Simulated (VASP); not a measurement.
# How long does r²SCAN take for GaSn?

The system is a crystal of composition GaSn. A relaxation of cell and atoms at the r²SCAN level (2 atoms, 8×8×8 k mesh) needed 16 min in VASP, with 1 MPI rank on an Intel Xeon 6975P-C (Granite Rapids).

Starting cell: 2 atoms, space group Fmmm, edges of 4.246, 4.129 and 3.984 Å, angles of 63.1°, 60.1° and 56.8°, 24.55 Å³ per atom. Relaxations of cell and atoms, computed with VASP 6.6.1. Settings: plane waves to 600 eV with PAW (Ga_d, Sn_d); an 8×8×8 k mesh; no spin polarisation. Each one ran with 1 MPI rank on an Intel Xeon 6975P-C (Granite Rapids).

| Method | Relaxed volume (Å³/atom) | Gap (eV) | Wall time |
| --- | --- | --- | --- |
| AM05 | 23.06 | none | 2.9 min |
| PBE | 24.49 | none | 3.9 min |
| SCAN | 23.40 | none | 19 min |
| r²SCAN | 23.53 | none | 16 min |

No ratio to PBE is drawn for SCAN or r²SCAN, because of possibly different numbers of steps. The cell relaxes to 23.53 Å³ per atom with r²SCAN, against 24.49 with PBE. A busy host probably lengthened the run of PBE.

The r²SCAN run was launched with `mpirun -np 1 vasp_std > vasp.out`.

Each time is the wall time of a single run on a host shared with other jobs, which makes it rough. The results hold for the settings shown, and need not be converged.
